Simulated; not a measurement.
# The cost of calculations on C3HS

C3HS has 5 atoms, and is taken here with a charge of −1 and with spin multiplicity 1. A run at the r²SCAN-D4/def2-SVPD level (95 basis functions) took 7.6 s, on 1 thread of an Intel Xeon at 2.5 GHz (Skylake/Cascade Lake).

Neighbour distances: C–S 1.82 to 1.83 Å, C–C 1.39 Å, C–H 1.08 Å. Single points, run with an electronic-structure code. Each one ran with 1 thread of an Intel Xeon at 2.5 GHz (Skylake/Cascade Lake).

| Method | Basis | Energy (hartree) | Wall time | Notes |
| --- | --- | --- | --- | --- |
| r²SCAN-D4 | def2-SVPD (95 functions) | −512.65160 | 7.6 s | no search from other starts |
| HF | STO-3G (25 functions) | −505.58874 | 0.93 s |  |

No cost ratio is given, since the runs differ in settings. A busy host probably lengthened the run of r²SCAN-D4/def2-SVPD.

The r²SCAN-D4/def2-SVPD run was launched with `dft run input.yaml --threads 1 --pin off --max-ram 2610MiB --events-out events.jsonl --progress --plain --runs-dir runs`.

Times are wall-clock times, each measured once on a shared host, where other jobs can slow it. The times of the program are those of a development build of December 2026. Unless noted, its times include a search for a lower state from other starts. The results hold for the settings shown, and need not be converged.
